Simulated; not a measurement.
# How long does RPA@PBE take for Ge4O5?

Ge4O5 has 9 atoms, and is taken here as neutral and with spin multiplicity 1. A run at the RPA@PBE/def2-SVP level (198 basis functions) finished in 11 s, on 4 threads of an Arm Neoverse V2, building on an earlier run.

Neighbour distances: Ge–Ge 2.65 Å, Ge–O 1.78 to 1.86 Å. Single points, run with an electronic-structure code. Settings: no search from other starts; started from an earlier run. Each run used 4 threads of an Arm Neoverse V2.

| Method | Basis | Energy (hartree) | Correlation energy (hartree) | HOMO–LUMO gap (eV) | Wall time | Notes |
| --- | --- | --- | --- | --- | --- | --- |
| PBE-D4 | def2-SVP (198 functions) | −8681.45616 | – | 3.31 | 3.7 s |  |
| r²SCAN-D4 | def2-TZVP (347 functions) | −8684.37228 | – | 3.61 | 17 s |  |
| PBE0-D4 | def2-SVP (198 functions) | −8681.62352 | – | 5.15 | 7.5 s |  |
| B2PLYP | def2-TZVP (347 functions) | −8682.89883 | – | – | 31 s | 41 frozen orbitals |
| MP2 | def2-SVP (198 functions) | −8676.42246 | −1.75874 | – | 8.0 s | 41 frozen orbitals |
| RPA@PBE | def2-SVP (198 functions) | −8677.01636 | −2.52297 | – | 11 s | 41 frozen orbitals |

No ratio to PBE-D4/def2-SVP is drawn for the higher levels, because of different settings or a start from an earlier run.

The RPA@PBE/def2-SVP run was launched with `dft run in.yaml --threads 4 --pin off --events-out ev --progress --plain --max-ram 4787MiB`.

Times are wall-clock times, each measured once on a shared host, where other jobs can slow it. The times of the program are those of a development build of December 2026. The results hold for the settings shown, and need not be converged.
